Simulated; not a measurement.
# C2H7InO at 3 levels of theory: results, times and hardware

C2H7InO has 11 atoms, and is taken here as neutral and with spin multiplicity 3, which need not be its ground state. A run at the PBE0-D4/def2-TZVP level (185 basis functions) finished in 13 s, on 4 threads of an Arm Neoverse V2. Every run below took under a minute.

Neighbour distances include: In–O 2.01 Å, C–O 1.40 Å, C–C 1.52 Å, In–H 1.71 to 1.72 Å. Single points, run with an electronic-structure code. Settings: def2-TZVP (185 functions); unrestricted; no search from other starts; core potential. Each run used 4 threads of an Arm Neoverse V2.

| Method | Energy (hartree) | Wall time | Notes |
| --- | --- | --- | --- |
| PBE-D4 | −345.48216 | 3.8 s | started from an earlier run |
| r²SCAN-D4 | −345.65374 | 16 s | started from an earlier run |
| PBE0-D4 | −345.48519 | 13 s |  |

No ratio to PBE-D4 is drawn for r²SCAN-D4 or PBE0-D4, because of different settings or a start from an earlier run.

The PBE0-D4 run was launched with `dft run in.yaml --threads 4 --pin off --events-out ev --progress --plain --max-ram 3916MiB`.

Each time is the wall time of a single run on a shared host, where other jobs can slow it. The times of the program are those of a development build of December 2026. Results belong to these settings; their convergence is not shown here.
